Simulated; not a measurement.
How long does PBE0 take for TiN2H5Cl2F?

TiN2H5Cl2F has 11 atoms, and is taken here as neutral and with spin multiplicity 1. A geometry optimisation at the PBE0/def2-SVP level (134 basis functions) finished in 1.9 min, on 4 threads of an AMD EPYC 7R43 (Zen 3). Every run below took under five minutes.

Neighbour distances at the start include: Ti–Cl 2.20 Å, Ti–F 1.73 Å, Ti–N 1.84 to 2.00 Å, Cl–H 1.34 Å. No bond of normal length joins TiN2H4ClF and HCl, which come within 2.25 Å. Geometry optimisation, computed with an electronic-structure code. Settings: def2-SVP (134 functions). PBE0 took 1.9 min on 4 threads of an AMD EPYC 7R43 (Zen 3). Result: energy −1981.14831 hartree, dipole 5.61 D.

Neighbour distances at the start include: Ti–Cl 2.23 Å, Ti–F 1.82 Å, Ti–N 1.86 to 1.88 Å, Cl–H 1.34 Å. No bond of normal length joins TiN2H4ClF and HCl, which come within 2.11 Å. Geometry optimisation, run with an electronic-structure code. Settings: def2-SVP (134 functions). BLYP-D4 took 33 s on 4 threads of an Arm Neoverse V1. Result: energy −1981.88573 hartree, dipole 2.60 D.

The PBE0 run was launched with:
    dft run input.yaml --threads 4 --pin off --max-ram 5120MiB --backend cpu --events-out ev --progress --plain --runs-dir out

Each time is the wall time of a single run on a host shared with other jobs, which makes it rough. The program was a development build of December 2026, and later builds may differ in speed. Unless noted, its times include a search for a lower state from other starts. Results belong to these settings; their convergence is not shown here.
